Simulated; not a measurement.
# TiH2O3 at 3 levels of theory: results, times and hardware

TiH2O3 has 6 atoms, and is taken here with a charge of +1 and with spin multiplicity 2. A run at the PBE0-D4/def2-TZVP level (150 basis functions) took 2.8 s, on 4 threads of an Arm Neoverse V2, building on an earlier run. Every run below took under a minute.

Neighbour distances: Ti–O 1.77 to 1.78 Å, O–O 1.44 Å, Ti–H 1.71 Å, O–H 0.96 Å. Single points, run with an electronic-structure code. Settings: def2-TZVP (150 functions); unrestricted; no search from other starts; started from an earlier run. Hardware for each run: 4 threads of an Arm Neoverse V2.

| Method | Energy (hartree) | Wall time |
| --- | --- | --- |
| PBE-D4 | −1075.65853 | 2.5 s |
| r²SCAN-D4 | −1075.95501 | 11 s |
| PBE0-D4 | −1075.63189 | 2.8 s |

No ratio to PBE-D4 is drawn for r²SCAN-D4 or PBE0-D4, because of a start from an earlier run.

The PBE0-D4 run was launched with `dft run in.yaml --threads 4 --pin off --events-out ev --progress --plain --max-ram 3916MiB`.

Each time is the wall time of a single run on a host shared with other jobs, which makes it rough. The times of the program are those of a development build of December 2026. The results hold for the settings shown, and need not be converged.
